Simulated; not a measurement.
How long does r²SCAN take for C2HGeN?

C2HGeN (SMILES C#[N+][C]#[Ge]) has 5 atoms, and is taken here with a charge of +1 and with spin multiplicity 2. A run at the r²SCAN-D4/def2-SVP level (79 basis functions) needed 22 s, on 2 threads of an Arm Neoverse V1. Every run below took under a minute.

Neighbour distances: Ge–C 1.85 Å, C–N 1.17 to 1.25 Å, C–H 1.06 Å. Single points, computed with an electronic-structure code. Settings: unrestricted. Hardware for each run: 2 threads of an Arm Neoverse V1.

Method     Basis                    Energy (hartree)  Wall time  Notes
r²SCAN-D4  def2-SVP (79 functions)  −2207.70798       22 s       no search from other starts
HF         STO-3G (34 functions)    −2180.53868       2.5 s

No cost ratio is given, since the runs differ in settings. ⟨S²⟩ of the unrestricted determinant reaches 1.78, against 0.75 for a pure spin state.

The r²SCAN-D4/def2-SVP run was launched with:
    dft run input.yaml --threads 2 --pin off --max-ram 4350MiB --events-out events.jsonl --progress --plain --runs-dir runs

Each time is the wall time of a single run on a host shared with other jobs, which makes it rough. The times of the program are those of a development build of December 2026. Unless noted, its times include a search for a lower state from other starts. Results belong to these settings; their convergence is not shown here.
